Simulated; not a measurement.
# Timings for C5H4O2S: r²SCAN, CCSD(T) and more

C5H4O2S (SMILES O=Cc1occc1S) has 12 atoms, and is taken here as neutral and with spin multiplicity 1. A run at the CCSD(T)/def2-SVP level (136 basis functions) needed 82 s, on 2 threads of an Intel Xeon at 2.5 GHz (Skylake/Cascade Lake). Every run below took under five minutes.

Neighbour distances include: C–S 1.74 Å, C–O 1.23 to 1.38 Å, C–C 1.37 to 1.43 Å, S–H 1.37 Å. Single points, run with an electronic-structure code. Each run used 2 threads of an Intel Xeon at 2.5 GHz (Skylake/Cascade Lake).
- MP2 (def2-TZVPP, 315 functions; 12 frozen orbitals): 44 s; energy −740.44450 hartree, correlation energy −1.42101 hartree
- CCSD(T) (def2-SVP, 136 functions; 12 frozen orbitals): 82 s; energy −739.71926 hartree, correlation energy −1.22741 hartree

No cost ratio is given, since the runs differ in settings.

Another geometry was used too. Neighbour distances include: C–S 1.73 Å, C–O 1.22 to 1.36 Å, C–C 1.36 to 1.43 Å, S–H 1.34 Å. Single point, computed with an electronic-structure code. Settings: def2-SVP (136 functions); no search from other starts. r²SCAN-D4 took 5.7 s on 2 threads of an Intel Xeon at 2.5 GHz (Skylake/Cascade Lake). Result: energy −740.96452 hartree, HOMO–LUMO gap 3.22 eV.

The CCSD(T)/def2-SVP run was launched with `dft run input.yaml --threads 2 --pin off --max-ram 5220MiB --events-out events.jsonl --progress --plain --runs-dir runs`.

Each time is the wall time of a single run on a shared host, where other jobs can slow it. The program was a development build of December 2026, and later builds may differ in speed. Unless noted, its times include a search for a lower state from other starts. The results hold for the settings shown, and need not be converged.
